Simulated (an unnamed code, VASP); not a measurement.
# What r²SCAN cost for NbZn2P3

The system is a crystal of composition NbZn2P3. A relaxation of cell and atoms at the r²SCAN+rVV10 level (6 atoms, 6×6×6 k mesh) took 1.7 h in VASP, with 1 MPI rank on an AMD EPYC (Zen 5).

Starting cell: 6 atoms, space group Cmmm, edges of 4.727, 4.727 and 4.680 Å, angles of 90°, 90° and 119.5°, 15.16 Å³ per atom. Relaxation of cell and atoms, computed with VASP 6.6.1. Settings: plane waves to 550 eV with PAW (Nb_sv, P, Zn); a 6×6×6 k mesh; no spin polarisation. r²SCAN+rVV10 took 1.7 h with 1 MPI rank on an AMD EPYC (Zen 5). Result: relaxed volume 15.76 Å³/atom, no gap.

The time of r²SCAN+rVV10 includes a first relaxation with PBE, which took 14 min.

Starting cell: 6 atoms, space group Cmmm, edges of 5.695, 5.695 and 4.521 Å, angles of 90°, 90° and 118.5°, 21.49 Å³ per atom. Relaxation of cell and atoms, computed with the unnamed code. Further output: fields on a grid. Settings: plane waves to 420 eV with PAW; a 4×4×6 k mesh; no spin polarisation; PBEsol. Result: relaxed volume 15.16 Å³/atom, no gap.

Each step of the r²SCAN+rVV10 run was launched with `mpirun -np 1 vasp_std > vasp.out`.

Times are wall-clock times, each measured once on a host shared with other jobs, which makes it rough. The unnamed code was a development build of December 2026. The results hold for the settings shown, and need not be converged.
